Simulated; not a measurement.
# What PBE and CCSD(T) cost for C3H4F3

C3H4F3 has 10 atoms, and is taken here as neutral and with spin multiplicity 2. A run at the CCSD(T)/def2-TZVPP level needed 9.3 s, on one NVIDIA H100 GPU and 2 threads of an AMD EPYC 7R13 (Zen 3). Every run below took under ten seconds.

Neighbour distances: C–F 1.33 to 1.34 Å, C–C 1.48 to 1.51 Å, C–H 1.09 to 1.11 Å. Single points, computed with an electronic-structure code. Settings: def2-TZVPP; unrestricted.

| Method | Energy (hartree) | Dipole (D) | Wall time | Hardware | Notes |
| --- | --- | --- | --- | --- | --- |
| LDA | −413.40446 | 2.13 | 1.4 s | 8 threads, Intel Xeon Platinum 8259CL (Cascade Lake) | also forces |
| PBE-D4 | −415.95586 | 2.05 | 2.5 s | 8 threads, Intel Xeon Platinum 8259CL (Cascade Lake) | also forces |
| B97M-V | −416.28270 | 2.12 | 6.8 s | 8 threads, Intel Xeon Platinum 8259CL (Cascade Lake) | also forces |
| r²SCAN-D4 | −416.20434 | 2.16 | 3.6 s | 8 threads, Intel Xeon Platinum 8259CL (Cascade Lake) | also forces |
| B3LYP-D4 | −416.39939 | 2.22 | 4.2 s | 8 threads, Intel Xeon Platinum 8259CL (Cascade Lake) | also forces |
| PBE0-D4 | −415.97041 | 2.21 | 3.6 s | 8 threads, Intel Xeon Platinum 8259CL (Cascade Lake) | also forces |
| ωB97M-V | −416.26314 | 2.21 | 9.1 s | 8 threads, Intel Xeon Platinum 8259CL (Cascade Lake) | also forces |
| B2PLYP | −416.12189 | – | 4.7 s | 8 threads, Intel Xeon Platinum 8259CL (Cascade Lake) |  |
| MP2 | −415.61388 | – | 4.2 s | 8 threads, Intel Xeon Platinum 8259CL (Cascade Lake) |  |
| CCSD(T) | −415.68433 | – | 9.3 s | 1 × NVIDIA H100 + 2 threads, AMD EPYC 7R13 (Zen 3) |  |

No ratio to PBE-D4 is drawn for the higher levels, because of different hardware or settings or searches for a lower state.

The MP2 run was launched with `dft run input.yaml --threads 8 --pin off --max-ram 18432MiB --backend cpu --events-out ev --progress --plain --runs-dir out`.

Times are wall-clock times, each measured once on a host shared with other jobs, which makes it rough. Other jobs may have used the GPU too. The times of the program are those of a development build of December 2026. Unless noted, its times include a search for a lower state from other starts. Results belong to these settings; their convergence is not shown here.
